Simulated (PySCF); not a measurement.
# C6H6F4: results and run times by method

C6H6F4 (SMILES FC(F)CC#CCC(F)F) has 16 atoms, and is taken here as neutral and with spin multiplicity 1. An NMR calculation at the PBE0/pcSseg-1 level (200 basis functions) took 28 s in PySCF, on 1 thread of an Arm Neoverse V1.

Neighbour distances: C–F 1.35 to 1.36 Å, C–C 1.20 to 1.53 Å, C–H 1.09 to 1.10 Å. NMR calculations, run with PySCF 2.14.0 (with in-house routines). Settings: density fitting. Hardware for each run: 1 thread of an Arm Neoverse V1.
- B97-2 (IGLO-II, 256 functions): 35 s; mean C shielding 112.3 ppm, mean H shielding 28.35 ppm, HOMO–LUMO gap 8.35 eV
- LC-ωPBE (6-31G, 102 functions): 22 s; mean C shielding 131.0 ppm, mean H shielding 29.22 ppm, HOMO–LUMO gap 14.12 eV
- PBE0 (pcSseg-1, 200 functions; also field gradients): 28 s; mean C shielding 108.5 ppm, mean H shielding 27.75 ppm, HOMO–LUMO gap 8.67 eV

No ratio to B97-2/IGLO-II is drawn for LC-ωPBE/6-31G or PBE0/pcSseg-1, since the runs differ in settings.

Times are wall-clock times, each measured once on a shared host, where other jobs can slow it. Results belong to these settings; their convergence is not shown here.
